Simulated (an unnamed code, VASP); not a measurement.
# How long does r²SCAN take for LaYF6?

The system is a crystal of composition LaYF6. A relaxation of cell and atoms at the r²SCAN+rVV10 level (8 atoms, 6×6×6 k mesh) finished in 66 min in VASP, with 1 MPI rank on an Intel Xeon.

Starting cell: 8 atoms, space group R-3m, edges of 4.830 Å, angles of 94.2°, 13.96 Å³ per atom. Relaxation of cell and atoms, computed with VASP 6.6.1. Settings: plane waves to 660 eV with PAW (F, La, Y_sv); a 6×6×6 k mesh; no spin polarisation. r²SCAN+rVV10 took 66 min with 1 MPI rank on an Intel Xeon. Result: relaxed volume 13.95 Å³/atom, gap 5.63 eV.

The time of r²SCAN+rVV10 includes a first relaxation with PBE, which took 17 min.

Starting cell: 8 atoms, space group R-3m, edges of 4.885 Å, angles of 98.3°, 14.06 Å³ per atom. Relaxation of cell and atoms, run with the unnamed code. Settings: plane waves to 420 eV with PAW; a 4×4×4 k mesh; no spin polarisation; PBEsol. Result: relaxed volume 13.96 Å³/atom, gap 4.71 eV.

Each step of the r²SCAN+rVV10 run was launched with `mpirun -np 1 vasp_std > vasp.out`.

Times are wall-clock times, each measured once on a host shared with other jobs, which makes it rough. The unnamed code was a development build of December 2026. Gaps are read on the k mesh, which can miss the band edges. The results hold for the settings shown, and need not be converged.
